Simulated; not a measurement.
# C6H18OZr2 at 3 levels of theory: results, times and hardware

C6H18OZr2 has 27 atoms, and is taken here with a charge of +1 and with spin multiplicity 2. A run at the PBE-QIDH/def2-TZVP level (405 basis functions) finished in 74 s, on 4 threads of an Arm Neoverse V2, building on an earlier run. Every run below took under five minutes.

Neighbour distances: Zr–Zr 3.90 Å, Zr–O 1.95 Å, Zr–C 2.22 to 2.23 Å, C–H 1.10 to 1.11 Å. Single points, computed with an electronic-structure code. Settings: def2-TZVP (405 functions); unrestricted; no search from other starts; core potential. Hardware for each run: 4 threads of an Arm Neoverse V2.
- PBE-D4 (started from an earlier run): 24 s; energy −408.37546 hartree
- PBE0-D4: 3.4 min; energy −408.33864 hartree
- PBE-QIDH (7 frozen orbitals; started from an earlier run): 74 s; energy −408.09054 hartree

No ratio to PBE-D4 is drawn for PBE0-D4 or PBE-QIDH, because of different settings or a start from an earlier run.

The PBE-QIDH run was launched with `dft run in.yaml --threads 4 --pin off --events-out ev --progress --plain --max-ram 6963MiB`.

Each time is the wall time of a single run on a shared host, where other jobs can slow it. The program was a development build of December 2026, and later builds may differ in speed. The results hold for the settings shown, and need not be converged.
